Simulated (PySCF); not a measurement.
# How long does PBE0 take for C5H9BO3?

C5H9BO3 (SMILES COCC1=[O+][BH2-]OC=C1) has 18 atoms, and is taken here as neutral and with spin multiplicity 1. An NMR calculation at the PBE0/pcSseg-1 level (198 basis functions) needed 87 s in PySCF, on 1 thread of an Intel Xeon at 2.5 GHz. Every run below took under five minutes.

Neighbour distances include: C–O 1.27 to 1.40 Å, B–O 1.53 Å, C–C 1.39 to 1.50 Å, C–H 1.09 to 1.11 Å. NMR calculations, run with PySCF 2.14.0 (with in-house routines). Settings: pcSseg-1 (198 functions); density fitting. Each run used 1 thread of an Intel Xeon at 2.5 GHz.
- PBE0 (continuum solvent, chloroform): 87 s; mean C shielding 59.4 ppm, mean H shielding 26.83 ppm, HOMO–LUMO gap 5.10 eV
- mPW1PW91: 82 s; mean C shielding 59.2 ppm, mean H shielding 26.99 ppm, HOMO–LUMO gap 4.90 eV

No cost ratio is given, since the runs differ in settings.

Times are wall-clock times, each measured once on a host shared with other jobs, which makes it rough. Results belong to these settings; their convergence is not shown here.
